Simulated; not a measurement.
Ge4H9F at 11 levels of theory: results, times and hardware

Ge4H9F has 14 atoms, and is taken here as neutral and with spin multiplicity 1. A run at the CCSD(T)/def2-TZVPP level (349 basis functions) took 11 s, on one NVIDIA H100 GPU and 4 threads of an AMD EPYC 7R13 (Zen 3). Every run below took under a minute.

Neighbour distances: Ge–Ge 2.43 Å, Ge–F 1.75 Å, Ge–H 1.53 to 1.54 Å. The geometry need not be a minimum. Single points, computed with an electronic-structure code. Hardware for each run: one NVIDIA H100 GPU and 4 threads of an AMD EPYC 7R13 (Zen 3).

Method     Basis                       Energy (hartree)  Correlation energy (hartree)  HOMO–LUMO gap (eV)  Wall time  Notes
BLYP-D4    def2-TZVPP (349 functions)  −8413.58538       –                             –                   1.7 s
PBE-D4     def2-TZVPP (349 functions)  −8412.00698       –                             –                   1.7 s
B97M-V     def2-TZVPP (349 functions)  −8411.78823       –                             –                   2.7 s
r²SCAN-D4  def2-TZVPP (349 functions)  −8413.29697       –                             –                   2.0 s
B3LYP-D4   def2-TZVPP (349 functions)  −8413.58667       –                             –                   2.0 s
PBE0-D4    def2-TZVPP (349 functions)  −8412.23352       –                             7.09                1.8 s
ωB97M-V    def2-TZVPP (349 functions)  −8412.84989       –                             –                   2.6 s
B2PLYP     def2-TZVPP (349 functions)  −8411.83186       –                             –                   2.5 s      37 frozen orbitals
MP2        def2-QZVPP (683 functions)  −8408.79876       −2.37784                      –                   6.0 s      37 frozen orbitals
RPA@PBE    def2-TZVPP (349 functions)  −8408.18714       −2.06755                      –                   2.9 s      37 frozen orbitals
CCSD(T)    def2-TZVPP (349 functions)  −8407.62906       −1.38110                      –                   11 s       37 frozen orbitals

No ratio to PBE-D4/def2-TZVPP is drawn for the higher levels, because of different settings or a GPU on a shared host.

The CCSD(T)/def2-TZVPP run was launched with:
    dft run in.yaml --threads 4 --pin off --events-out ev --progress --plain --max-ram 63488MiB --backend cuda --devices 0, --max-vram 37GiB

Each time is the wall time of a single run on a host shared with other jobs, which makes it rough. Other jobs may have used the GPU too. The times of the program are those of a development build of December 2026. Unless noted, its times include a search for a lower state from other starts. Results belong to these settings; their convergence is not shown here.
